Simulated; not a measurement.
# Timings for C5H7Ga: PBE0, CCSD(T) and more

C5H7Ga (SMILES C=[C]1CC=[CH][GaH]1) has 13 atoms, and is taken here as neutral and with spin multiplicity 3, which need not be its ground state. A run at the CCSD(T)/def2-SVP level (137 basis functions) needed 2.6 min, on 2 threads of an Intel Xeon at 2.7 GHz.

Neighbour distances: Ga–C 1.96 to 1.98 Å, C–C 1.35 to 1.52 Å, Ga–H 1.56 Å, C–H 1.09 to 1.11 Å. Single points, computed with an electronic-structure code. Settings: unrestricted. Each run used 2 threads of an Intel Xeon at 2.7 GHz.
- MP2 (def2-TZVPP, 301 functions; 14 frozen orbitals): 58 s; energy −2117.60282 hartree, correlation energy −0.98819 hartree
- CCSD(T) (def2-SVP, 137 functions; 14 frozen orbitals): 2.6 min; energy −2117.07456 hartree, correlation energy −0.91790 hartree

No cost ratio is given, since the runs differ in settings.

Another geometry was used too. Neighbour distances: Ga–C 1.96 to 1.98 Å, C–C 1.34 to 1.52 Å, Ga–H 1.56 Å, C–H 1.09 to 1.11 Å. Single point, run with an electronic-structure code. Settings: def2-SVPD (194 functions); unrestricted. PBE0 took 31 s on 2 threads of an Intel Xeon at 2.7 GHz. Result: energy −2118.53854 hartree.

The CCSD(T)/def2-SVP run was launched with `dft run input.yaml --threads 2 --pin off --max-ram 5220MiB --events-out events.jsonl --progress --plain --runs-dir runs`.

Each time is the wall time of a single run on a shared host, where other jobs can slow it. The program was a development build of December 2026, and later builds may differ in speed. Unless noted, its times include a search for a lower state from other starts. The results hold for the settings shown, and need not be converged.
